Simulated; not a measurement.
# How long does MP2 take for GeNH3O?

GeNH3O has 6 atoms, and is taken here as neutral and with spin multiplicity 1. A run at the MP2/def2-TZVP level (128 basis functions) finished in 2.2 s, on 1 thread of an Arm Neoverse V2. Every run below took under a minute.

Neighbour distances include: Ge–O 1.76 Å, Ge–N 1.69 Å, Ge–H 1.53 Å, O–H 0.97 Å. Single points, computed with an electronic-structure code. Settings: def2-TZVP (128 functions). Hardware for each run: 1 thread of an Arm Neoverse V2.

| Method | Energy (hartree) | Correlation energy (hartree) | Wall time | Notes |
| --- | --- | --- | --- | --- |
| PBE | −2208.36215 | – | 2.2 s |  |
| SVWN5 | −2204.68569 | – | 1.3 s |  |
| r²SCAN | −2208.74228 | – | 4.8 s |  |
| HF | −2206.44745 | – | 1.3 s |  |
| B3LYP | −2208.86496 | – | 3.0 s |  |
| PBE0-D4 | −2208.41119 | – | 2.8 s |  |
| ωB97M-V | −2208.65504 | – | 11 s |  |
| MP2 | −2207.14823 | −0.70075 | 2.2 s | 11 frozen orbitals |

With matching settings and hardware, r²SCAN took about 2.2 times as long as PBE, ωB97M-V about 4.7 times and MP2 about as long.

The MP2 run was launched with `dft run input.yaml --threads 1 --pin off --max-ram 3480MiB --events-out events.jsonl --progress --plain --runs-dir runs`.

Times are wall-clock times, each measured once on a host shared with other jobs, which makes it rough. The times of the program are those of a development build of December 2026. Unless noted, its times include a search for a lower state from other starts. The results hold for the settings shown, and need not be converged.
